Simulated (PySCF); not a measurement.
# The cost of calculations on C6H10FN

C6H10FN (SMILES [H]N=C1CCC(C)(F)C1) has 18 atoms, and is taken here as neutral and with spin multiplicity 1. An NMR calculation at the PBE0/pcSseg-1 level (186 basis functions) needed 20 s in PySCF, on 1 thread of an Intel Xeon 6975P-C (Granite Rapids).

Neighbour distances include: C–F 1.40 Å, C–N 1.25 Å, C–C 1.51 to 1.53 Å, N–H 1.02 Å. NMR calculations, run with PySCF 2.14.0 (with in-house routines). Settings: density fitting. Each one ran with 1 thread of an Intel Xeon 6975P-C (Granite Rapids).

| Method | Basis | Mean C shielding (ppm) | Mean H shielding (ppm) | HOMO–LUMO gap (eV) | Wall time | Notes |
| --- | --- | --- | --- | --- | --- | --- |
| HCTH407 | ANO-RCC-VDZP (162 functions) | 111.8 | 28.80 | 4.61 | 78 s |  |
| PBE0 | pcSseg-1 (186 functions) | 111.2 | 28.78 | 7.12 | 20 s | also field gradients |

No cost ratio is given, since the runs differ in settings.

Times are wall-clock times, each measured once on a host shared with other jobs, which makes it rough. The results hold for the settings shown, and need not be converged.
